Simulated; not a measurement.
# K6Se2: results and run times by method

K6Se2 has 8 atoms, and is taken here as neutral and with spin multiplicity 1. A run at the PBE0-D4/def2-TZVP level (294 basis functions) needed 30 s, on 4 threads of an Arm Neoverse V1, building on an earlier run. Every run below took under a minute.

Neighbour distances: K–Se 3.03 to 3.15 Å, K–K 3.99 to 4.49 Å. Single points, run with an electronic-structure code. Settings: def2-TZVP (294 functions); no search from other starts; started from an earlier run. Each one ran with 4 threads of an Arm Neoverse V1.
- PBE-D4 (also forces): 15 s; energy −8400.89057 hartree, HOMO–LUMO gap 0.35 eV, dipole 0.04 D
- r²SCAN-D4: 31 s; energy −8402.67116 hartree, HOMO–LUMO gap 0.30 eV
- PBE0-D4: 30 s; energy −8401.32571 hartree, HOMO–LUMO gap 0.81 eV

No ratio to PBE-D4 is drawn for r²SCAN-D4 or PBE0-D4, since the runs differ in settings.

The PBE0-D4 run was launched with `dft run in.yaml --threads 4 --pin off --events-out ev --progress --plain --max-ram 4787MiB`.

Each time is the wall time of a single run on a host shared with other jobs, which makes it rough. The program was a development build of December 2026, and later builds may differ in speed. Results belong to these settings; their convergence is not shown here.
